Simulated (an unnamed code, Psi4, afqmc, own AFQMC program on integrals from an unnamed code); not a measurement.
# CH5N2 at 14 levels of theory: results, times and hardware

CH5N2 has 8 atoms, and is taken here with a charge of +1 and with spin multiplicity 1. A run at the CCSD(T)/def2-QZVPP level (321 basis functions) needed 4.5 s in the unnamed code, on one NVIDIA H100 GPU and 1 thread of an AMD EPYC 7R13 (Zen 3).

Neighbour distances: C–N 1.31 Å, N–H 1.02 Å, C–H 1.10 Å. Single points, computed with the unnamed code.

| Method | Basis | Energy (hartree) | Correlation energy (hartree) | Wall time | Hardware | Notes |
| --- | --- | --- | --- | --- | --- | --- |
| PBE | def2-TZVP (123 functions) | −150.26233 | – | 2.1 s | 1 thread, AMD EPYC 7R13 (Zen 3) | unrestricted |
| r²SCAN | def2-TZVP (123 functions) | −150.35918 | – | 4.0 s | 1 thread, AMD EPYC 7R13 (Zen 3) | unrestricted |
| HF | def2-TZVP (123 functions) | −149.53042 | – | 1.6 s | 1 × NVIDIA H100 + 1 thread, AMD EPYC 7R13 (Zen 3) | unrestricted |
| B3LYP | def2-TZVP (123 functions) | −150.45038 | – | 2.3 s | 1 thread, AMD EPYC 7R13 (Zen 3) | unrestricted |
| PBE0 | def2-TZVP (123 functions) | −150.27133 | – | 2.5 s | 1 thread, AMD EPYC 7R13 (Zen 3) | unrestricted |
| ωB97M-V | def2-TZVP (123 functions) | −150.37823 | – | 7.0 s | 1 thread, AMD EPYC 7R13 (Zen 3) | unrestricted |
| B2PLYP | def2-TZVP (123 functions) | −150.31762 | – | 3.3 s | 1 thread, AMD EPYC 7R13 (Zen 3) | 3 frozen orbitals; unrestricted |
| CCSD(T) | def2-TZVPP (163 functions) | −150.14635 | −0.61220 | 1.5 s | 1 × NVIDIA H100 + 1 thread, AMD EPYC 7R13 (Zen 3) | 3 frozen orbitals |
| CCSD(T) | def2-QZVPP (321 functions) | −150.18823 | −0.64746 | 4.5 s | 1 × NVIDIA H100 + 1 thread, AMD EPYC 7R13 (Zen 3) | 3 frozen orbitals |

No ratio to PBE/def2-TZVP is drawn for the higher levels, because of different hardware or settings or searches for a lower state.

The geometry is the same as above. Single point, run with afqmc (an in-house AFQMC program). Settings: def2-TZVP (123 functions); 18 correlated electrons; integrals made beforehand. AFQMC/CISD (phaseless, with the CISD trial state; statistical error 0.25 millihartree) result: energy −150.13147 hartree.

Another geometry was used too. Neighbour distances: C–N 1.30 Å, N–H 1.01 Å, C–H 1.09 Å. Single points, computed with Psi4 1.11.

| Method | Basis | Energy (hartree) | Correlation energy (hartree) | HOMO–LUMO gap (eV) | Notes |
| --- | --- | --- | --- | --- | --- |
| BLYP | 6-31+G* (64 functions) | −150.32301 | – | 5.74 | also forces |
| r²SCAN | 6-31G* (52 functions) | −150.28617 | – | 6.37 | also forces |
| HF | def2-SVP (67 functions) | −149.36238 | – | 16.03 | also forces |
| PBE0 | def2-SVP (67 functions) | −150.10558 | – | 8.33 | also forces |
| MP2 | 6-311+G** (96 functions) | −150.00179 | −0.48850 | – | 3 frozen orbitals; density fitting; density fitting for correlation |
| MP3 | 6-311G* (69 functions) | −149.97804 | −0.48092 | – | 3 frozen orbitals; density fitting; density fitting for correlation |
| CCSD(T) | DZ (40 functions) | −149.86214 | −0.36161 | – | no frozen orbitals; DKH3; Cartesian functions |

No ratio to BLYP/6-31+G* is drawn for the higher levels, since the runs differ in hardware or settings.

The starting geometry is the same as just above. Geometry optimisations, computed with the unnamed code. Settings: def2-SVP (67 functions).

| Method | Energy (hartree) | Wall time | Hardware |
| --- | --- | --- | --- |
| PBE-D4 | −150.09834 | 9.4 s | 1 thread, Arm Neoverse V1 |
| PBE0 | −150.10600 | 3.7 s | 1 × NVIDIA H100 + 1 thread, AMD EPYC 7R13 (Zen 3) |
| PBE0-D4 | −150.10817 | 8.2 s | 1 thread, Arm Neoverse V2 |

No ratio to PBE-D4 is drawn for PBE0 or PBE0-D4, since the runs differ in hardware and settings.

The CCSD(T)/def2-QZVPP run was launched with `dft run in.yaml --threads 1 --pin off --events-out ev --progress --plain --max-ram 16896MiB --backend cuda --devices 0, --max-vram 18GiB`.

Each time is the wall time of a single run on a shared host, where other jobs can slow it. Other jobs may have used the GPU too. The times of the unnamed code are those of a development build of December 2026. Unless noted, its times include a search for a lower state from other starts. The results hold for the settings shown, and need not be converged.
